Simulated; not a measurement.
# The cost of calculations on C2H8GaSi

C2H8GaSi has 12 atoms, and is taken here as neutral and with spin multiplicity 2. A run at the r²SCAN-D4/def2-SVP level (118 basis functions) finished in 5.4 s, on 2 threads of an Intel Xeon Platinum 8488C (Sapphire Rapids).

Neighbour distances include: Ga–Si 2.70 Å, Si–C 1.92 Å, C–C 1.52 Å, Si–H 1.48 to 1.49 Å. No bond of normal length joins C2H7GaSi and H, which come within 1.94 Å. Single points, computed with an electronic-structure code. Settings: unrestricted. Hardware for each run: 2 threads of an Intel Xeon Platinum 8488C (Sapphire Rapids).
- r²SCAN-D4 (def2-SVP, 118 functions; no search from other starts): 5.4 s; energy −2294.81753 hartree
- HF (STO-3G, 45 functions): 6.3 s; energy −2265.99965 hartree

No cost ratio is given, since the runs differ in settings. ⟨S²⟩ of the unrestricted determinant reaches 1.25, against 0.75 for a pure spin state.

The r²SCAN-D4/def2-SVP run was launched with `dft run input.yaml --threads 2 --pin off --max-ram 4350MiB --events-out events.jsonl --progress --plain --runs-dir runs`.

Each time is the wall time of a single run on a host shared with other jobs, which makes it rough. The times of the program are those of a development build of December 2026. Unless noted, its times include a search for a lower state from other starts. Results belong to these settings; their convergence is not shown here.
